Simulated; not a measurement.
CH3AuO: results and run times by method

CH3AuO has 6 atoms, and is taken here as neutral and with spin multiplicity 1. A run at the CCSD(T)/def2-TZVPP level (160 basis functions) finished in 44 s, on 1 thread of an Intel Xeon 6975P-C (Granite Rapids). Every run below took under a minute.

Neighbour distances include: Au–C 2.00 Å, C–O 1.31 Å, Au–H 1.64 Å, O–H 0.99 Å. Single points, run with an electronic-structure code. Settings: core potential. Hardware for each run: 1 thread of an Intel Xeon 6975P-C (Granite Rapids).

Method   Basis                       Energy (hartree)  Correlation energy (hartree)  HOMO–LUMO gap (eV)  Dipole (D)  Wall time  Notes
PBE0     def2-TZVPD (147 functions)  −250.72259        –                             4.02                6.63        3.6 s      also forces
CCSD(T)  def2-TZVPP (160 functions)  −250.29769        −1.05964                      –                   –           44 s       2 frozen orbitals

No cost ratio is given, since the runs differ in settings.

The CCSD(T)/def2-TZVPP run was launched with:
    dft run input.yaml --threads 1 --pin off --max-ram 2610MiB --events-out events.jsonl --progress --plain --runs-dir runs

Times are wall-clock times, each measured once on a host shared with other jobs, which makes it rough. The times of the program are those of a development build of December 2026. Unless noted, its times include a search for a lower state from other starts. The results hold for the settings shown, and need not be converged.
